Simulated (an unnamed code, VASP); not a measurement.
# ZrIr3B4 at 2 levels of theory: results, times and hardware

The system is a crystal of composition ZrIr3B4. A run at the r²SCAN level (16 atoms, 4×4×7 k mesh) took 75 min in VASP, with 1 MPI rank on an Intel Xeon Platinum 8259CL (Cascade Lake).

Starting cell: 16 atoms, space group P6_3/m, edges of 7.606, 7.606 and 3.526 Å, angles of 90°, 90° and 120°, 11.04 Å³ per atom. Relaxation of cell and atoms, run with the unnamed code. Settings: plane waves to 420 eV with PAW; a 6×6×10 k mesh; no spin polarisation; PBE. Result: relaxed volume 11.10 Å³/atom, no gap.

Another cell: 16 atoms, space group P6_3/m, edges of 7.563, 7.563 and 3.494 Å, angles of 90°, 90° and 120°, 10.82 Å³ per atom. Single point with forces and stress, computed with VASP 6.6.1. Settings: plane waves to 520 eV with PAW (B, Ir, Zr_sv); a 4×4×7 k mesh; no spin polarisation. r²SCAN took 75 min with 1 MPI rank on an Intel Xeon Platinum 8259CL (Cascade Lake). Result: no gap, pressure 6.6 GPa, largest force 0.861 eV/Å.

The forces show that the atoms are well away from equilibrium. The time of r²SCAN includes a first step with PBE, which took 29 min.

Each step of the r²SCAN run was launched with `mpirun -np 1 vasp_std > vasp.out`.

Times are wall-clock times, each measured once on a shared host, where other jobs can slow it. Results belong to these settings; their convergence is not shown here.
